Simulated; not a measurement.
# How long does CCSD(T) take for AsSe3?

AsSe3 has 4 atoms, and is taken here with a charge of −1 and with spin multiplicity 1. A run at the CCSD(T)/def2-SVPD level (161 basis functions) needed 61 s, on 4 threads of an Arm Neoverse V1, building on an earlier run. Every run below took under five minutes.

Neighbour distances: Se–Se 2.41 Å, As–Se 2.26 to 2.54 Å. Single points, run with an electronic-structure code. Settings: no search from other starts. Each run used 4 threads of an Arm Neoverse V1.

| Method | Basis | Energy (hartree) | Correlation energy (hartree) | HOMO–LUMO gap (eV) | Wall time | Notes |
| --- | --- | --- | --- | --- | --- | --- |
| PBE-D4 | def2-TZVPD (225 functions) | −9439.31704 | – | 1.85 | 3.1 s | started from an earlier run |
| r²SCAN-D4 | def2-TZVPD (225 functions) | −9440.67146 | – | 2.14 | 7.0 s | started from an earlier run |
| HF | 6-31G (108 functions) | −9432.39292 | – | 8.63 | 1.4 s |  |
| B3LYP-D4 | 6-31G (108 functions) | −9439.37895 | – | 3.27 | 1.9 s |  |
| HSE06-D4 | def2-TZVPD (225 functions) | −9439.60637 | – | 2.88 | 8.0 s | started from an earlier run |
| PBE0-D4 | def2-TZVPD (225 functions) | −9439.59393 | – | 3.62 | 8.0 s | started from an earlier run |
| MP2 | def2-TZVPD (225 functions) | −9434.94302 | −1.08203 | – | 8.0 s | 36 frozen orbitals; started from an earlier run |
| RPA@PBE | def2-TZVPD (225 functions) | −9435.36157 | −1.58198 | – | 7.0 s | 36 frozen orbitals; started from an earlier run |
| CCSD(T) | def2-SVPD (161 functions) | −9433.68163 | −0.99119 | – | 61 s | 36 frozen orbitals; started from an earlier run |

With matching settings and hardware, B3LYP-D4/6-31G took about 1.4 times as long as HF/6-31G. No ratio to HF/6-31G is drawn for the other higher levels, since the runs differ in settings.

The CCSD(T)/def2-SVPD run was launched with `dft run in.yaml --threads 4 --pin off --events-out ev --progress --plain --max-ram 4787MiB`.

Each time is the wall time of a single run on a host shared with other jobs, which makes it rough. The program was a development build of December 2026, and later builds may differ in speed. The results hold for the settings shown, and need not be converged.
